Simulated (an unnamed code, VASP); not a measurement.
# Cs2PdP2 at 2 levels of theory: results, times and hardware

The system is a crystal of composition Cs2PdP2. A relaxation of cell and atoms at the r²SCAN+rVV10 level (10 atoms, 4×4×4 k mesh) finished in 3.4 min in the unnamed code, on 2 threads of an AMD EPYC 7R13 (Zen 3).

Starting cell: 10 atoms, space group Cmcm, edges of 8.170, 8.170 and 6.107 Å, angles of 90°, 90° and 131.1°, 30.69 Å³ per atom. Relaxation of cell and atoms, computed with the unnamed code. Settings: plane waves to 500 eV with PAW; a 4×4×4 k mesh; no spin polarisation. r²SCAN+rVV10 took 3.4 min on 2 threads of an AMD EPYC 7R13 (Zen 3). Result: relaxed volume 31.12 Å³/atom, gap 1.11 eV.

The cell is the same as at the start above. Single point with forces and stress, computed with VASP 6.6.1. Settings: plane waves to 500 eV with PAW (Cs_sv, P, Pd); a 4×4×4 k mesh; no spin polarisation; PBEsol, with 1 MPI rank on an Intel Xeon. Result: gap 0.92 eV, pressure 0.0 GPa, largest force 0.025 eV/Å.

The r²SCAN+rVV10 run was launched with `dft run input.yaml --threads 2 --pin off --max-ram 29491MiB --backend cpu --events-out ev --progress --plain --runs-dir out`.

Times are wall-clock times, each measured once on a host shared with other jobs, which makes it rough. The times of the unnamed code are those of a development build of December 2026. Gaps are read on the k mesh, which can miss the band edges. The results hold for the settings shown, and need not be converged.
